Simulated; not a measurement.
# GaH3: results and run times by method

GaH3 has 4 atoms, and is taken here with a charge of +1 and with spin multiplicity 2. A run at the full CI/aug-cc-pVDZ level (63 basis functions) took 48 s, on 1 thread of an Arm Neoverse V2. Every run below took under five minutes.

Neighbour distances: Ga–H 1.53 Å. No bond of normal length joins GaH2 and H, which come within 2.07 Å. The geometry need not be a minimum. Single points, computed with an electronic-structure code.

| Method | Basis | Energy (hartree) | Correlation energy (hartree) | Wall time | Hardware | Notes |
| --- | --- | --- | --- | --- | --- | --- |
| PBE | cc-pVTZ (85 functions) | −1925.97770 | – | 1.4 s | 1 thread, Arm Neoverse V2 | unrestricted |
| B97M-V | cc-pVTZ (85 functions) | −1925.90616 | – | 6.5 s | 1 thread, Arm Neoverse V2 | unrestricted |
| r²SCAN | cc-pVTZ (85 functions) | −1926.26304 | – | 3.0 s | 1 thread, Arm Neoverse V2 | unrestricted |
| HF | cc-pVTZ (85 functions) | −1924.65962 | – | 0.51 s | 1 thread, Arm Neoverse V2 | unrestricted |
| B3LYP | cc-pVTZ (85 functions) | −1926.33261 | – | 1.6 s | 1 thread, Arm Neoverse V2 | unrestricted |
| PBE0 | cc-pVTZ (85 functions) | −1926.02085 | – | 1.4 s | 1 thread, Arm Neoverse V2 | unrestricted |
| ωB97M-V | cc-pVTZ (85 functions) | −1926.15627 | – | 6.0 s | 1 thread, Arm Neoverse V2 | unrestricted |
| B2PLYP | cc-pVTZ (85 functions) | −1925.85878 | – | 2.1 s | 1 thread, Arm Neoverse V2 | 14 frozen orbitals; unrestricted |
| MP2 | def2-TZVP (66 functions) | −1939.75623 | −0.05797 | 0.90 s | 1 thread, Arm Neoverse V2 | 14 frozen orbitals; unrestricted; scalar-relativistic; also forces |
| RPA@PBE | cc-pVTZ (85 functions) | −1924.80214 | −0.17038 | 2.1 s | 1 thread, Arm Neoverse V2 | 14 frozen orbitals; unrestricted |
| FIC-NEVPT4(SD)(3,4) | 6-31G* (41 functions) | −1924.38359 | – | 6.5 s | 1 thread, Intel Xeon at 2.5 GHz | frozen core; restricted open-shell |
| CCSD(T) | cc-pVTZ (85 functions) | −1924.73938 | −0.07974 | 1.8 s | 1 thread, Arm Neoverse V2 | 14 frozen orbitals; unrestricted |
| CCSDT | 6-31G* (41 functions) | −1924.55882 | −0.22948 | 70 s | 1 thread, Arm Neoverse V2 | 9 frozen orbitals; restricted open-shell; density fitting; also forces |
| CCSDT(Q) | cc-pVTZ (85 functions) | −1924.73975 | −0.08011 | 41 s | 1 thread, Arm Neoverse V2 | 14 frozen orbitals; unrestricted |
| full CI | aug-cc-pVDZ (63 functions) | −1924.65997 | – | 48 s | 1 thread, Arm Neoverse V2 | 14 frozen orbitals; restricted open-shell |

No ratio to PBE/cc-pVTZ is drawn for the higher levels, because of different hardware or settings or searches for a lower state. CCSDT(Q)/cc-pVTZ lies 0.37 millihartree below CCSD(T)/cc-pVTZ.

The full CI/aug-cc-pVDZ run was launched with `dft run in.yaml --threads 1 --pin off --events-out ev --progress --plain --max-ram 2393MiB`.

Each time is the wall time of a single run on a host shared with other jobs, which makes it rough. The times of the program are those of a development build of December 2026. Unless noted, its times include a search for a lower state from other starts. The results hold for the settings shown, and need not be converged.
